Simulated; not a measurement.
What LDA and CCSD(T) cost for C3H7AlF2O

C3H7AlF2O (SMILES CC(C)[O][Al]([F])[F]) has 14 atoms, and is taken here as neutral and with spin multiplicity 1. A run at the CCSD(T)/def2-SVP level (137 basis functions) needed 26 s, on 4 threads of an Arm Neoverse V2. Every run below took under a minute.

Neighbour distances include: Al–F 1.63 to 1.64 Å, Al–O 1.66 Å, C–O 1.41 Å, C–C 1.52 Å. Single points, computed with an electronic-structure code. Each one ran with 4 threads of an Arm Neoverse V2.

Method      Basis                       Energy (hartree)  Correlation energy (hartree)  HOMO–LUMO gap (eV)  Dipole (D)  Wall time  Notes
LDA         def2-TZVPP (326 functions)  −632.28907        –                             5.25                –           2.4 s
BLYP-D4     def2-TZVPP (326 functions)  −636.19730        –                             5.29                –           3.8 s
B97M-V      def2-TZVPP (326 functions)  −636.11434        –                             5.91                –           18 s
r²SCAN-D4   def2-TZVPP (326 functions)  −636.05109        –                             6.16                2.43        9.0 s      also forces
HSE06-D4    def2-TZVPP (326 functions)  −635.71328        –                             7.00                –           6.5 s
PBE0-D4     def2-TZVPP (326 functions)  −635.73878        –                             7.78                –           6.0 s
r²SCANh-D4  def2-TZVPP (326 functions)  −636.02976        –                             7.01                –           11 s
PBE-QIDH    def2-TZVPP (326 functions)  −635.60142        –                             –                   –           13 s       11 frozen orbitals
MP2         def2-TZVPP (326 functions)  −635.06903        −1.33283                      –                   –           8.0 s      11 frozen orbitals
RPA@PBE     def2-TZVPP (326 functions)  −635.74766        −2.09120                      –                   –           12 s       11 frozen orbitals
CCSD(T)     def2-SVP (137 functions)    −634.28284        −1.11461                      –                   –           26 s       11 frozen orbitals

At the same numerical settings on the same kind of machine, PBE-QIDH/def2-TZVPP took about 5.3 times as long as LDA/def2-TZVPP, MP2/def2-TZVPP about 3.4 times and RPA@PBE/def2-TZVPP about 5.1 times. No ratio to LDA/def2-TZVPP is drawn for r²SCAN-D4/def2-TZVPP or CCSD(T)/def2-SVP, since the runs differ in settings.

The CCSD(T)/def2-SVP run was launched with:
    dft run in.yaml --threads 4 --pin off --events-out ev --progress --plain --max-ram 11315MiB

Times are wall-clock times, each measured once on a host shared with other jobs, which makes it rough. The times of the program are those of a development build of December 2026. Unless noted, its times include a search for a lower state from other starts. The results hold for the settings shown, and need not be converged.
